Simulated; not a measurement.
# Timings for GaNH5O2F: PBE and r²SCANh

GaNH5O2F has 10 atoms, and is taken here as neutral and with spin multiplicity 1. A geometry optimisation at the r²SCANh/def2-SVP level (113 basis functions) took 49 s, on 4 threads of an Arm Neoverse V2. Every run below took under five minutes.

Neighbour distances at the start: Ga–F 1.72 Å, Ga–O 1.77 Å, O–H 0.96 Å, N–H 1.02 to 1.04 Å. No bond of normal length joins GaH2O2F and NH3, which come within 2.13 Å. Geometry optimisation, run with an electronic-structure code. Settings: def2-SVP (113 functions). r²SCANh took 49 s on 4 threads of an Arm Neoverse V2. Result: energy −2232.37873 hartree, dipole 3.98 D.

Neighbour distances at the start: Ga–F 1.74 Å, Ga–O 1.80 Å, O–H 0.97 to 0.98 Å, N–H 1.03 to 1.04 Å. No bond of normal length joins GaH2O2F and NH3, which come within 2.12 Å. Geometry optimisation, computed with an electronic-structure code. Settings: def2-SVP (113 functions). PBE took 64 s on 2 threads of an Intel Xeon Platinum 8259CL (Cascade Lake). Result: energy −2231.94114 hartree, dipole 3.93 D.

The r²SCANh run was launched with `dft run input.yaml --threads 4 --pin off --max-ram 5120MiB --backend cpu --events-out ev --progress --plain --runs-dir out`.

Each time is the wall time of a single run on a shared host, where other jobs can slow it. The times of the program are those of a development build of December 2026. Unless noted, its times include a search for a lower state from other starts. The results hold for the settings shown, and need not be converged.
